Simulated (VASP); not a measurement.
# Hf4WGe2: results and run times by method

The system is a crystal of composition Hf4WGe2. A run at the r²SCAN level (7 atoms, 8×8×4 k mesh) finished in 13 min in VASP, with 1 MPI rank on an Intel Xeon.

Cell: 7 atoms, space group P4/mmm, edges of 4.419, 4.419 and 7.196 Å, angles of 90°, 20.07 Å³ per atom. Single points with forces, stress and fields on a grid, computed with VASP 6.6.1. Settings: an 8×8×4 k mesh; no spin polarisation.

| Method | Basis | Gap (eV) | Pressure (GPa) | Largest force (eV/Å) | Wall time | Hardware |
| --- | --- | --- | --- | --- | --- | --- |
| PBE | PAW (Ge_d, Hf_pv, W_sv), 500 eV | none | −0.4 | 0.024 | 3.4 min | 1 MPI rank, AMD EPYC (Zen 5) |
| r²SCAN | PAW (Ge_d, Hf_pv, W_sv), 550 eV | none | −2.7 | 0.176 | 13 min | 1 MPI rank, Intel Xeon |

No ratio is drawn from the two times, since the runs differ in hardware and settings. The time of r²SCAN includes a first step with PBE, which took 3.8 min.

Each step of the r²SCAN run was launched with `mpirun -np 1 vasp_std > vasp.out`.

Each time is the wall time of a single run on a host shared with other jobs, which makes it rough. The results hold for the settings shown, and need not be converged.
